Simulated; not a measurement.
# Timings for CH9BN2: PBE and PBE0

CH9BN2 has 13 atoms, and is taken here as neutral and with spin multiplicity 1. A geometry optimisation at the PBE0/6-31G* level (78 basis functions) needed 68 s, on 1 thread of an Arm Neoverse V2.

Neighbour distances at the start include: C–N 1.46 Å, B–N 1.47 Å, N–H 1.01 to 1.04 Å, C–H 1.10 Å. No bond of normal length joins BNH4 and CH5N, which come within 2.27 Å. Geometry optimisation, run with an electronic-structure code. Settings: 6-31G* (78 functions). PBE0 took 68 s on 1 thread of an Arm Neoverse V2. Result: energy −177.67564 hartree, dipole 3.61 D.

Neighbour distances at the start include: C–N 1.46 Å, B–N 1.40 Å, N–H 1.02 to 1.04 Å, C–H 1.10 to 1.11 Å. No bond of normal length joins BNH4 and CH5N, which come within 1.87 Å. Geometry optimisation, computed with an electronic-structure code. Settings: 6-31G* (78 functions). PBE took 46 s on 1 thread of an Arm Neoverse V2. Result: energy −177.63073 hartree, dipole 2.49 D.

The PBE0 run was launched with `dft run input.yaml --threads 1 --pin off --max-ram 2048MiB --backend cpu --events-out ev --progress --plain --runs-dir out`.

Times are wall-clock times, each measured once on a shared host, where other jobs can slow it. The program was a development build of December 2026, and later builds may differ in speed. Unless noted, its times include a search for a lower state from other starts. The results hold for the settings shown, and need not be converged.
